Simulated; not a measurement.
# The cost of calculations on AlSi16C15

The system is a supercell of composition AlSi16C15. A run at the HSE06 level (32 atoms, 1×1×1 shifted k mesh) finished in 21 s, on one NVIDIA H100 GPU and 2 threads of an AMD EPYC 7R13 (Zen 3), building on an earlier run. Every run below took under a minute.

Cell: 32 atoms, edges of 7.586 Å, angles of 109.5°, 10.50 Å³ per atom. Single points with forces, computed with an electronic-structure code. Settings: a 1×1×1 shifted k mesh; spin-polarised; total moment held. Each run used one NVIDIA H100 GPU and 2 threads of an AMD EPYC 7R13 (Zen 3).
- PBE (plane waves to 550 eV with PAW (an earlier set)): 2.7 s; gap 0.25 eV, largest force 0.015 eV/Å, net moment 1.00 μB
- r²SCAN (plane waves to 500 eV with PAW (an earlier set)): 3.2 s; gap 0.46 eV, largest force 0.261 eV/Å, net moment 1.00 μB
- HSE06 (plane waves to 420 eV with PAW (an earlier set); started from an earlier run; also populations, field gradients and analysis of states): 21 s; largest force 0.155 eV/Å

No ratio to PBE is drawn for r²SCAN or HSE06, since the runs differ in settings. At one k point in this cell, the results of HSE06 may be off.

Each time is the wall time of a single run on a host shared with other jobs, which makes it rough. Other jobs may have used the GPU too. The times of the program are those of a development build of December 2026. With spin, its times can include a search for a lower state. Gaps lie between the cell's highest filled and lowest empty level on the k mesh. The 1×1×1 mesh is coarse, and a denser one would cost more. The results hold for the settings shown, and need not be converged.
